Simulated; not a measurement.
Timings for Ta: PBE, r²SCAN and more

The system is a crystal of composition Ta. A run at the r²SCAN level (8 atoms, 6×6×2 k mesh) finished in 10 s, on 2 threads of an AMD EPYC 7R43 (Zen 3).

Cell: 8 atoms, space group P6_322, edges of 4.983, 4.983 and 8.203 Å, angles of 90°, 90° and 120°, 22.05 Å³ per atom. Single points with forces and stress, computed with an electronic-structure code. Settings: no spin polarisation.

Method  Basis        k mesh   Gap (eV)  Pressure (GPa)  Largest force (eV/Å)  Wall time  Hardware                                        Notes
PBE     PAW, 420 eV  12×12×6  none      6.7             0.010                 2.2 min    1 thread, Intel Xeon at 2.7 GHz                 also populations and fields on a grid
PBEsol  PAW, 420 eV  6×6×2    none      1.3             0.009                 2.8 s      2 threads, Intel Xeon 6975P-C (Granite Rapids)
r²SCAN  PAW, 500 eV  6×6×2    none      4.5             0.036                 10 s       2 threads, AMD EPYC 7R43 (Zen 3)

No ratio to PBE is drawn for r²SCAN, since the runs differ in hardware and settings.

The starting cell is the same as above. Relaxations of cell and atoms, computed with an electronic-structure code. Settings: a 12×12×6 k mesh; no spin polarisation.

Method  Basis        Relaxed volume (Å³/atom)  Gap (eV)  Wall time  Hardware
PBEsol  PAW, 420 eV  22.38                     none      2.1 min    2 threads, Intel Xeon 6975P-C (Granite Rapids)
r²SCAN  PAW, 500 eV  22.88                     none      6.8 min    2 threads, AMD EPYC 7R43 (Zen 3)

No ratio is drawn from the two times, since the runs differ in hardware and settings.

The r²SCAN (single point) run was launched with:
    dft run input.yaml --threads 2 --pin off --max-ram 5120MiB --backend cpu --events-out ev --progress --plain --runs-dir out

Times are wall-clock times, each measured once on a host shared with other jobs, which makes it rough. The times of the program are those of a development build of December 2026. Results belong to these settings; their convergence is not shown here.
